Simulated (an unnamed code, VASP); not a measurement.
# ZrSeS: results and run times by method

The system is a crystal of composition ZrSeS. A relaxation of cell and atoms at the r²SCAN+rVV10 level (6 atoms, 6×6×4 k mesh) needed 4.4 min in the unnamed code, on 2 threads of an Intel Xeon at 2.5 GHz (Skylake/Cascade Lake).

Starting cell: 6 atoms, space group Pmmn, edges of 3.683, 5.039 and 8.206 Å, angles of 90°, 25.38 Å³ per atom. Relaxation of cell and atoms, run with the unnamed code. Settings: plane waves to 500 eV with PAW; a 6×6×4 k mesh; no spin polarisation. r²SCAN+rVV10 took 4.4 min on 2 threads of an Intel Xeon at 2.5 GHz (Skylake/Cascade Lake). Result: relaxed volume 25.71 Å³/atom, gap 1.34 eV.

The cell is the same as at the start above. Single point with forces, stress and fields on a grid, run with VASP 6.6.1. Settings: plane waves to 500 eV with PAW (S, Se, Zr_sv); a 6×6×2 k mesh; no spin polarisation; PBEsol. Result: gap 0.97 eV, pressure 0.1 GPa, largest force 0.034 eV/Å.

The r²SCAN+rVV10 run was launched with `dft run input.yaml --threads 2 --pin off --max-ram 2211MiB --backend cpu --events-out ev --progress --plain --runs-dir out`.

Each time is the wall time of a single run on a host shared with other jobs, which makes it rough. The unnamed code was a development build of December 2026, and later builds may differ in speed. Gaps are read on the k mesh, which can miss the band edges. The results hold for the settings shown, and need not be converged.
